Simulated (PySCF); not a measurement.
# How long does B3LYP take for C5H10FNS?

C5H10FNS (SMILES CSC(CN)=C(C)F) has 18 atoms, and is taken here as neutral and with spin multiplicity 1. A run at the B3LYP/6-31+G* level (168 basis functions) needed 23 s in PySCF, on 1 thread of an Intel Xeon Platinum 8375C (Ice Lake). Every run below took under a minute.

Neighbour distances include: C–S 1.77 to 1.82 Å, C–F 1.35 Å, C–N 1.46 Å, C–C 1.33 to 1.51 Å. NMR calculation, run with PySCF 2.14.0 (with in-house routines). Settings: pcSseg-1 (193 functions); density fitting; continuum solvent, dichloromethane. B97-2 took 41 s on 1 thread of an Intel Xeon Platinum 8375C (Ice Lake). Result: mean C shielding 113.1 ppm, mean H shielding 29.41 ppm, HOMO–LUMO gap 6.32 eV.

The geometry is the same as above. Single point, run with PySCF 2.14.0 (with in-house routines). Settings: 6-31+G* (168 functions); density fitting; continuum solvent, dichloromethane. B3LYP took 23 s on 1 thread of an Intel Xeon Platinum 8375C (Ice Lake). Result: energy −749.32367 hartree, HOMO–LUMO gap 6.01 eV, dipole 2.60 D.

Times are wall-clock times, each measured once on a host shared with other jobs, which makes it rough. The results hold for the settings shown, and need not be converged.
